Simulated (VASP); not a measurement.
How long does r²SCAN0 take for UAl3?

The system is a crystal of composition UAl3. A run at the r²SCAN0 level (4 atoms, 3×3×3 k mesh) needed 17 min in VASP, with 1 MPI rank on an AMD EPYC 7R13 (Zen 3).

Cell: 4 atoms, space group Pm-3m, edges of 4.253 Å, angles of 90°, 19.23 Å³ per atom. Single points, computed with VASP 6.6.1.

Method   Basis                k mesh  Gap (eV)  Pressure (GPa)  Net moment (μB)  Wall time  Hardware                                          Notes
PBE+U    PAW (Al, U), 510 eV  6×6×6   none      6.0             3.16             2.8 min    1 MPI rank, AMD EPYC 7R13 (Zen 3)                 U = 4 eV on U; spin-polarised; also populations and fields on a grid
r²SCAN   PAW (Al, U), 800 eV  6×6×6   none      −2.3            –                2.6 min    1 MPI rank, Intel Xeon Platinum 8375C (Ice Lake)  no spin polarisation; also fields on a grid
r²SCAN0  PAW (Al, U), 800 eV  3×3×3   none      −5.9            –                17 min     1 MPI rank, AMD EPYC 7R13 (Zen 3)                 no spin polarisation

No ratio to PBE+U is drawn for r²SCAN or r²SCAN0, since the runs differ in hardware or settings. The times of r²SCAN and r²SCAN0 include a first step with PBE, which took 36 s and 11 s. A busy host probably lengthened the run of r²SCAN0.

Each step of the r²SCAN0 run was launched with:
    mpirun -np 1 vasp_std > vasp.out

Each time is the wall time of a single run on a host shared with other jobs, which makes it rough. The 3×3×3 mesh is coarse, and a denser one would cost more. Some runs may not have reached the lowest state. The results hold for the settings shown, and need not be converged.
